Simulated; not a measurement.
# TaCr2: results and run times by method

The system is a crystal of composition TaCr2. A relaxation of cell and atoms at the r²SCAN level (12 atoms, 6×6×2 k mesh) needed 3.0 min, on 1 thread of an Arm Neoverse V2. Every run below took under five minutes.

Starting cell: 12 atoms, space group P6_3/mmc, edges of 4.925, 4.925 and 8.062 Å, angles of 90°, 90° and 120°, 14.11 Å³ per atom. Relaxations of cell and atoms, computed with an electronic-structure code. Settings: no spin polarisation.
- PBE (plane waves to 420 eV with PAW; 6×6×4 mesh): 47 s on 2 threads of an AMD EPYC 7R13 (Zen 3); relaxed volume 13.92 Å³/atom, no gap
- r²SCAN (plane waves to 500 eV with PAW; 6×6×2 mesh): 3.0 min on 1 thread of an Arm Neoverse V2; relaxed volume 13.68 Å³/atom, no gap

No ratio is drawn from the two times, since the runs differ in hardware and settings.

The r²SCAN run was launched with `dft run input.yaml --threads 1 --pin off --max-ram 3072MiB --backend cpu --events-out ev --progress --plain --runs-dir out`.

Each time is the wall time of a single run on a shared host, where other jobs can slow it. The program was a development build of December 2026, and later builds may differ in speed. The results hold for the settings shown, and need not be converged.
